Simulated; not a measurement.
# C2ClF3O: results and run times by method

C2ClF3O has 7 atoms, and is taken here with a charge of +1 and with spin multiplicity 2. A run at the CCSD(T)/def2-TZVPP level (228 basis functions) needed 19 s, on one NVIDIA H100 GPU and 2 threads of an AMD EPYC 7R13 (Zen 3). Every run below took under a minute.

Neighbour distances: C–Cl 1.74 Å, C–F 1.32 to 1.33 Å, C–O 1.18 Å, C–C 1.55 Å. Single points, run with an electronic-structure code. Settings: unrestricted.

| Method | Basis | Energy (hartree) | Correlation energy (hartree) | Wall time | Hardware | Notes |
| --- | --- | --- | --- | --- | --- | --- |
| PBE-D4 | def2-TZVPP (228 functions) | −910.33480 | – | 12 s | 2 threads, AMD EPYC 7R13 (Zen 3) |  |
| r²SCAN-D4 | def2-TZVPP (228 functions) | −910.72610 | – | 20 s | 2 threads, AMD EPYC 7R13 (Zen 3) |  |
| B3LYP-D4 | def2-TZVPP (228 functions) | −910.95727 | – | 15 s | 2 threads, AMD EPYC 7R13 (Zen 3) |  |
| PBE0-D4 | def2-TZVPP (228 functions) | −910.34651 | – | 15 s | 2 threads, AMD EPYC 7R13 (Zen 3) |  |
| ωB97M-V | def2-TZVPP (228 functions) | −910.81170 | – | 43 s | 2 threads, AMD EPYC 7R13 (Zen 3) |  |
| B2PLYP | def2-TZVPP (228 functions) | −910.53983 | – | 22 s | 2 threads, AMD EPYC 7R13 (Zen 3) | 11 frozen orbitals |
| MP2 | def2-QZVPP (412 functions) | −909.77713 | −1.52734 | 15 s | 1 × NVIDIA H100 + 2 threads, AMD EPYC 7R13 (Zen 3) | 11 frozen orbitals |
| CCSD(T) | def2-TZVPP (228 functions) | −909.71113 | −1.49391 | 19 s | 1 × NVIDIA H100 + 2 threads, AMD EPYC 7R13 (Zen 3) | 11 frozen orbitals |

No ratio to PBE-D4/def2-TZVPP is drawn for the higher levels, because of different hardware or settings or searches for a lower state.

The CCSD(T)/def2-TZVPP run was launched with `dft run in.yaml --threads 2 --pin off --events-out ev --progress --plain --max-ram 32768MiB --backend cuda --devices 0, --max-vram 18GiB`.

Times are wall-clock times, each measured once on a shared host, where other jobs can slow it. Other jobs may have used the GPU too. The program was a development build of December 2026, and later builds may differ in speed. Unless noted, its times include a search for a lower state from other starts. The results hold for the settings shown, and need not be converged.
